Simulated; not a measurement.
Timings for CH6GeISi: r²SCAN, CCSD(T) and more

CH6GeISi (SMILES C[Si+]([GeH3])I) has 10 atoms, and is taken here with a charge of +1 and with spin multiplicity 1. A run at the CCSD(T)/def2-SVP level (120 basis functions) needed 22 s, on 2 threads of an Intel Xeon at 2.7 GHz. Every run below took under a minute.

Neighbour distances include: Si–I 2.36 Å, Ge–Si 2.41 Å, Si–C 1.84 Å, Ge–H 1.53 Å. Single points, run with an electronic-structure code. Settings: core potential. Each run used 2 threads of an Intel Xeon at 2.7 GHz.

Method   Basis                       Energy (hartree)  Correlation energy (hartree)  Wall time  Notes
MP2      def2-TZVPP (255 functions)  −2703.15940       −1.03075                      12 s       19 frozen orbitals
CCSD(T)  def2-SVP (120 functions)    −2702.34198       −0.63814                      22 s       19 frozen orbitals

No cost ratio is given, since the runs differ in settings.

Another geometry was used too. Neighbour distances include: Si–I 2.44 Å, Ge–Si 2.40 Å, Si–C 1.89 Å, Ge–H 1.49 Å. Single point, run with an electronic-structure code. Settings: def2-SVP (120 functions); no search from other starts; core potential. r²SCAN-D4 took 3.0 s on 2 threads of an Intel Xeon at 2.7 GHz. Result: energy −2705.34092 hartree.

The CCSD(T)/def2-SVP run was launched with:
    dft run input.yaml --threads 2 --pin off --max-ram 4350MiB --events-out events.jsonl --progress --plain --runs-dir runs

Times are wall-clock times, each measured once on a shared host, where other jobs can slow it. The program was a development build of December 2026, and later builds may differ in speed. Unless noted, its times include a search for a lower state from other starts. Results belong to these settings; their convergence is not shown here.
